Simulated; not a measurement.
# Timings for BaIn: PBE and r²SCAN

The system is a crystal of composition BaIn. A relaxation of cell and atoms at the r²SCAN level (8 atoms, 6×6×8 k mesh) finished in 5.3 min, on 4 threads of an Arm Neoverse N1.

Starting cell: 8 atoms, space group Cmcm, edges of 7.611, 7.611 and 5.593 Å, angles of 90°, 90° and 113.9°, 37.02 Å³ per atom. Relaxations of cell and atoms, run with an electronic-structure code. Settings: a 6×6×8 k mesh; no spin polarisation.
- PBE (plane waves to 420 eV with PAW): 4.2 min on 1 thread of an Intel Xeon 6975P-C (Granite Rapids); relaxed volume 37.19 Å³/atom, no gap
- r²SCAN (plane waves to 500 eV with PAW): 5.3 min on 4 threads of an Arm Neoverse N1; relaxed volume 36.48 Å³/atom, no gap

No ratio is drawn from the two times, since the runs differ in hardware and settings.

The r²SCAN run was launched with `dft run input.yaml --threads 4 --pin off --max-ram 8192MiB --backend cpu --events-out ev --progress --plain --runs-dir out`.

Times are wall-clock times, each measured once on a shared host, where other jobs can slow it. The times of the program are those of a development build of December 2026. The results hold for the settings shown, and need not be converged.
